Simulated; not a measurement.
# What CAM-B3LYP and B2GP-PLYP cost for CHBrF2O

CHBrF2O has 6 atoms, and is taken here with a charge of +1 and with spin multiplicity 2. A run at the B2GP-PLYP/cc-pVTZ-DK level (177 basis functions) needed 53 s, on 4 threads of an Arm Neoverse V1.

Neighbour distances: C–Br 1.93 Å, C–F 1.34 Å, C–O 1.34 Å, O–H 0.97 Å. Single points with forces, computed with an electronic-structure code. Settings: unrestricted. Hardware for each run: 4 threads of an Arm Neoverse V1.

| Method | Basis | Energy (hartree) | Wall time | Notes |
| --- | --- | --- | --- | --- |
| CAM-B3LYP | def2-TZVP (178 functions) | −2887.53204 | 29 s |  |
| B2GP-PLYP | cc-pVTZ-DK (177 functions) | −2919.03346 | 53 s | 13 frozen orbitals |

No cost ratio is given, since the runs differ in settings.

The B2GP-PLYP/cc-pVTZ-DK run was launched with `dft run in.yaml --threads 4 --pin off --events-out ev --progress --plain --max-ram 10444MiB`.

Times are wall-clock times, each measured once on a shared host, where other jobs can slow it. The times of the program are those of a development build of December 2026. Unless noted, its times include a search for a lower state from other starts. Results belong to these settings; their convergence is not shown here.
